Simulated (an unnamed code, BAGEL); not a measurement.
# CH8AlN at 2 levels of theory: results, times and hardware

CH8AlN has 11 atoms, and is taken here with a charge of +1 and with spin multiplicity 2. A run at the PBE0/def2-TZVPD level (189 basis functions) finished in 14 s in the unnamed code, on 2 threads of an Arm Neoverse V1. Every run below took under a minute.

Neighbour distances include: Al–N 2.10 Å, Al–C 1.99 Å, Al–H 1.62 Å, N–H 1.03 Å. Single point, run with the unnamed code. Settings: def2-TZVPD (189 functions); unrestricted. PBE0 took 14 s on 2 threads of an Arm Neoverse V1. Result: energy −339.59298 hartree.

Another geometry was used too. Neighbour distances include: Al–N 2.08 Å, Al–C 2.00 Å, Al–H 1.57 Å, N–H 1.02 Å. Single point, run with BAGEL 1.2.2. Settings: def2-SVP (86 functions); unrestricted; density fitting with qzvpp-jkfit. HF took 2.9 s on 1 thread of an Arm Neoverse V1. Result: energy −338.42706 hartree.

The PBE0/def2-TZVPD run was launched with `dft run input.yaml --threads 2 --pin off --max-ram 4350MiB --events-out events.jsonl --progress --plain --runs-dir runs`.

Times are wall-clock times, each measured once on a host shared with other jobs, which makes it rough. The unnamed code was a development build of December 2026, and later builds may differ in speed. Unless noted, its times include a search for a lower state from other starts. Results belong to these settings; their convergence is not shown here.
